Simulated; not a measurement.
# How long does r²SCAN take for C3H4BLi?

C3H4BLi has 9 atoms, and is taken here as neutral and with spin multiplicity 1. A run at the r²SCAN-D4/def2-SVP level (85 basis functions) took 4.2 s, on 2 threads of an AMD EPYC (Zen 3). Every run below took under ten seconds.

Neighbour distances include: C–C 1.26 to 1.35 Å, B–C 1.49 Å, Li–C 1.96 to 2.14 Å, C–H 1.07 to 1.09 Å. Single points, run with an electronic-structure code. Each run used 2 threads of an AMD EPYC (Zen 3).

| Method | Basis | Energy (hartree) | Wall time | Notes |
| --- | --- | --- | --- | --- |
| r²SCAN-D4 | def2-SVP (85 functions) | −148.82190 | 4.2 s | no search from other starts |
| HF | STO-3G (29 functions) | −146.13841 | 1.0 s |  |

No cost ratio is given, since the runs differ in settings.

The r²SCAN-D4/def2-SVP run was launched with `dft run input.yaml --threads 2 --pin off --max-ram 4350MiB --events-out events.jsonl --progress --plain --runs-dir runs`.

Each time is the wall time of a single run on a shared host, where other jobs can slow it. The times of the program are those of a development build of December 2026. Unless noted, its times include a search for a lower state from other starts. Results belong to these settings; their convergence is not shown here.
